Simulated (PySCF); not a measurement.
Timings for C11H11ClO2: ωB97X-D and PBE0

C11H11ClO2 (SMILES CC(Cl)C1=CC2(OC=O)C=CC1C=C2) has 25 atoms, and is taken here as neutral and with spin multiplicity 1. An NMR calculation at the PBE0/pcSseg-1 level (300 basis functions) took 95 s in PySCF, on 2 threads of an Intel Xeon Platinum 8259CL (Cascade Lake). Every run below took under five minutes.

Neighbour distances: C–Cl 1.83 Å, C–O 1.20 to 1.42 Å, C–C 1.33 to 1.54 Å, C–H 1.09 to 1.11 Å. NMR calculations, computed with PySCF 2.14.0 (with in-house routines). Settings: pcSseg-1 (300 functions); density fitting. Each one ran with 2 threads of an Intel Xeon Platinum 8259CL (Cascade Lake).

Method   Mean C shielding (ppm)  Mean H shielding (ppm)  HOMO–LUMO gap (eV)  Wall time  Notes
PBE0     66.0                    26.11                   5.82                95 s       also field gradients
ωB97X-D  65.5                    26.25                   9.44                97 s

No cost ratio is given, since the runs differ in settings.

Each time is the wall time of a single run on a shared host, where other jobs can slow it. The results hold for the settings shown, and need not be converged.
